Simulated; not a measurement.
C2H5FSeSi: results and run times by method

C2H5FSeSi (SMILES F[SiH]1CC[Se]1) has 10 atoms, and is taken here as neutral and with spin multiplicity 1. A run at the CCSD(T)/def2-TZVPP level (253 basis functions) finished in 4.8 min, on 4 threads of an Arm Neoverse V1. Every run below took under five minutes.

Neighbour distances include: Si–Se 2.25 Å, C–Se 2.00 Å, Si–F 1.60 Å, Si–C 1.87 Å. Single points, computed with an electronic-structure code. Each one ran with 4 threads of an Arm Neoverse V1.

Method     Basis                       Energy (hartree)  Correlation energy (hartree)  HOMO–LUMO gap (eV)  Dipole (D)  Wall time  Notes
PBE-D4     def2-TZVPP (253 functions)  −2869.57616       –                             4.38                2.30        3.6 s      also forces
r²SCAN-D4  def2-TZVPP (253 functions)  −2870.15803       –                             4.87                2.40        7.5 s      also forces
B3LYP-D4   def2-TZVPP (253 functions)  −2870.35317       –                             5.93                2.35        7.5 s      also forces
PBE0-D4    def2-TZVPP (253 functions)  −2869.69358       –                             6.41                –           4.8 s
ωB97X-V    def2-TZVPP (253 functions)  −2869.96015       –                             10.78               –           12 s
B2PLYP     def2-TZVPP (253 functions)  −2869.65611       –                             –                   –           8.5 s      17 frozen orbitals
MP2        def2-QZVPP (480 functions)  −2868.43336       −1.33636                      –                   –           33 s       17 frozen orbitals
CCSD(T)    def2-TZVPP (253 functions)  −2868.07911       −1.04671                      –                   –           4.8 min    17 frozen orbitals

With matching settings and hardware, r²SCAN-D4/def2-TZVPP took about 2.1 times as long as PBE-D4/def2-TZVPP, and B3LYP-D4/def2-TZVPP about 2.1 times. No ratio to PBE-D4/def2-TZVPP is drawn for the other higher levels, since the runs differ in settings.

Neighbour distances at the start include: Si–Se 2.28 Å, C–Se 2.03 Å, Si–F 1.64 Å, Si–C 1.89 Å. Geometry optimisations, computed with an electronic-structure code.

Method     Basis                      Energy (hartree)  Dipole (D)  Wall time  Hardware
r²SCAN-D4  def2-SVP (117 functions)   −2869.54550       2.42        2.8 min    1 thread, Arm Neoverse V2
PBE0-D4    def2-TZVP (208 functions)  −2869.69186       2.41        31 s       4 threads, Arm Neoverse V1

No ratio is drawn from the two times, since the runs differ in hardware and settings.

The CCSD(T)/def2-TZVPP run was launched with:
    dft run in.yaml --threads 4 --pin off --events-out ev --progress --plain --max-ram 10444MiB

Each time is the wall time of a single run on a shared host, where other jobs can slow it. The times of the program are those of a development build of December 2026. Unless noted, its times include a search for a lower state from other starts. The results hold for the settings shown, and need not be converged.
